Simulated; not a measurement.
# Timings for Al2BNF: r²SCAN, MP2 and more

Al2BNF (SMILES [F][Al][B][N][Al]) has 5 atoms, and is taken here as neutral and with spin multiplicity 2. A run at the MP2/def2-TZVPP level (177 basis functions) finished in 48 s, on 1 thread of an Arm Neoverse N1.

Neighbour distances: Al–F 1.67 Å, Al–N 1.82 Å, Al–B 2.11 Å, B–N 1.28 Å. Single points, computed with an electronic-structure code. Settings: unrestricted. Each one ran with 1 thread of an Arm Neoverse N1.

| Method | Basis | Energy (hartree) | Correlation energy (hartree) | Dipole (D) | Wall time | Notes |
| --- | --- | --- | --- | --- | --- | --- |
| PBE0 | def2-TZVPD (200 functions) | −664.03710 | – | 1.48 | 39 s | also forces |
| MP2 | def2-TZVPP (177 functions) | −663.22184 | −0.63293 | – | 48 s | 13 frozen orbitals |
| CCSD(T) | def2-SVP (78 functions) | −662.73844 | −0.54052 | – | 22 s | 13 frozen orbitals |

No ratio to PBE0/def2-TZVPD is drawn for MP2/def2-TZVPP or CCSD(T)/def2-SVP, since the runs differ in settings.

Another geometry was used too. Neighbour distances: Al–F 1.67 Å, Al–N 1.78 Å, Al–B 2.07 Å, B–N 1.28 Å. Single point, computed with an electronic-structure code. Settings: def2-SVP (78 functions); unrestricted; no search from other starts. r²SCAN-D4 took 11 s on 1 thread of an Arm Neoverse N1. Result: energy −663.92581 hartree.

The MP2/def2-TZVPP run was launched with `dft run input.yaml --threads 1 --pin off --max-ram 2610MiB --events-out events.jsonl --progress --plain --runs-dir runs`.

Each time is the wall time of a single run on a host shared with other jobs, which makes it rough. The program was a development build of December 2026, and later builds may differ in speed. Unless noted, its times include a search for a lower state from other starts. The results hold for the settings shown, and need not be converged.
